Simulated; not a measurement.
# Ga32P31 at 2 levels of theory: results, times and hardware

The system is a supercell of composition Ga32P31. A run at the HSE06 level (63 atoms, 1×1×1 shifted k mesh) needed 68 s, on one NVIDIA GB300 GPU and 8 threads of an Arm Neoverse V2. Every run below took under five minutes.

Cell: 63 atoms, edges of 10.877 Å, angles of 90°, 20.43 Å³ per atom. Single point with forces, populations and analysis of states, run with an electronic-structure code. Settings: plane waves to 420 eV with PAW; a 1×1×1 shifted k mesh; spin-polarised; symmetry off. HSE06 took 68 s on one NVIDIA GB300 GPU and 8 threads of an Arm Neoverse V2. Result: largest force 0.134 eV/Å.

At one k point in this cell, the results of HSE06 may be off.

Starting cell: 63 atoms, edges of 10.877 Å, angles of 90°, 20.43 Å³ per atom. Its atoms' positions may differ from those above. Relaxation of the atoms, computed with an electronic-structure code. Further output: populations. Settings: plane waves to 420 eV with PAW; a 1×1×1 shifted k mesh; spin-polarised; symmetry off. PBEsol took 9.5 s on one NVIDIA GB300 GPU and 8 threads of an Arm Neoverse V2. Result: gap 0.34 eV, net moment 1.00 μB.

The HSE06 run was launched with `dft run in.yaml --threads 8 --pin off --max-ram 118750MiB --runs-dir r --events-out ev --progress --plain --backend cuda --devices 0,`.

Times are wall-clock times, each measured once on a host shared with other jobs, which makes it rough. Other jobs may have used the GPU too. The program was a development build of December 2026, and later builds may differ in speed. With spin, its times can include a search for a lower state. Gaps lie between the cell's highest filled and lowest empty level on the k mesh. Results belong to these settings; their convergence is not shown here.
